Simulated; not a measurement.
How long does HSE06 take for CrIn31P32?

The system is a supercell of composition CrIn31P32 with a charge of +1 per cell. A run at the HSE06 level (64 atoms, 1×1×1 shifted k mesh) finished in 40 s, on one NVIDIA GB200 GPU and 8 threads of an Arm Neoverse V2.

Cell: 64 atoms, edges of 11.756 Å, angles of 90°, 25.39 Å³ per atom. Single point with forces, populations and analysis of states, computed with an electronic-structure code. Settings: plane waves to 420 eV with PAW; a 1×1×1 shifted k mesh; no spin polarisation; symmetry off. HSE06 took 40 s on one NVIDIA GB200 GPU and 8 threads of an Arm Neoverse V2. Result: gap 1.34 eV, largest force 0.492 eV/Å.

Starting cell: 64 atoms, edges of 11.756 Å, angles of 90°, 25.39 Å³ per atom. Its atoms' positions may differ from those above. Relaxation of the atoms, computed with an electronic-structure code. Further output: populations. Settings: plane waves to 420 eV with PAW; a 1×1×1 shifted k mesh; spin-polarised; symmetry off. PBEsol took 8.4 s on one NVIDIA GB200 GPU and 8 threads of an Arm Neoverse V2. Result: gap 0.61 eV, net moment 2.00 μB.

The HSE06 run was launched with:
    dft run in.yaml --threads 8 --pin off --max-ram 118750MiB --runs-dir r --events-out ev --progress --plain --backend cuda --devices 0, --max-vram 170GiB

Each time is the wall time of a single run on a shared host, where other jobs can slow it. Other jobs may have used the GPU too. The times of the program are those of a development build of December 2026. With spin, its times can include a search for a lower state. Gaps lie between the cell's highest filled and lowest empty level on the k mesh. The results hold for the settings shown, and need not be converged.
